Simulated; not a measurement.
# The cost of calculations on C4H13InO

C4H13InO has 19 atoms, and is taken here with a charge of −1 and with spin multiplicity 2. A run at the PBE-QIDH/def2-TZVPD level (361 basis functions) needed 2.4 min, on 4 threads of an Arm Neoverse V2, building on an earlier run. Every run below took under five minutes.

Neighbour distances include: In–O 2.40 Å, C–O 1.44 Å, C–C 1.52 Å, In–H 1.75 to 1.76 Å. Single points, computed with an electronic-structure code. Settings: def2-TZVPD (361 functions); unrestricted; no search from other starts; core potential. Hardware for each run: 4 threads of an Arm Neoverse V2.
- PBE-D4 (started from an earlier run): 19 s; energy −425.32983 hartree
- PBE0-D4: 1.8 min; energy −425.35398 hartree
- PBE-QIDH (9 frozen orbitals; started from an earlier run): 2.4 min; energy −425.09321 hartree

No ratio to PBE-D4 is drawn for PBE0-D4 or PBE-QIDH, because of different settings or a start from an earlier run. The highest filled level lies above zero in at least one run, where the extra charge is then held only by the finite basis.

The PBE-QIDH run was launched with `dft run in.yaml --threads 4 --pin off --events-out ev --progress --plain --max-ram 4787MiB`.

Times are wall-clock times, each measured once on a host shared with other jobs, which makes it rough. The program was a development build of December 2026, and later builds may differ in speed. Results belong to these settings; their convergence is not shown here.
